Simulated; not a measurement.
# C2H7NOSi at 3 levels of theory: results, times and hardware

C2H7NOSi has 12 atoms, and is taken here as neutral and with spin multiplicity 1. A run at the CCSD(T)/def2-SVP level (109 basis functions) finished in 8.4 s, on 2 threads of an Arm Neoverse V2. Every run below took under ten seconds.

Neighbour distances include: Si–O 1.70 Å, Si–N 1.71 Å, Si–C 1.89 to 2.31 Å, C–O 1.45 Å. Single points, computed with an electronic-structure code. Each one ran with 2 threads of an Arm Neoverse V2.
- MP2 (def2-TZVPP, 264 functions; 9 frozen orbitals): 5.1 s; energy −499.11821 hartree, correlation energy −0.90866 hartree
- CCSD(T) (def2-SVP, 109 functions; 9 frozen orbitals): 8.4 s; energy −498.64508 hartree, correlation energy −0.79559 hartree

No ratio is drawn from the two times, since the runs differ in settings.

Another geometry was used too. Neighbour distances include: Si–O 1.66 Å, Si–N 1.72 Å, Si–C 1.91 to 2.31 Å, C–O 1.43 Å. Single point, run with an electronic-structure code. Settings: def2-SVP (109 functions); no search from other starts. r²SCAN-D4 took 1.7 s on 2 threads of an Arm Neoverse V2. Result: energy −499.53461 hartree.

The CCSD(T)/def2-SVP run was launched with `dft run input.yaml --threads 2 --pin off --max-ram 4350MiB --events-out events.jsonl --progress --plain --runs-dir runs`.

Each time is the wall time of a single run on a shared host, where other jobs can slow it. The program was a development build of December 2026, and later builds may differ in speed. Unless noted, its times include a search for a lower state from other starts. The results hold for the settings shown, and need not be converged.
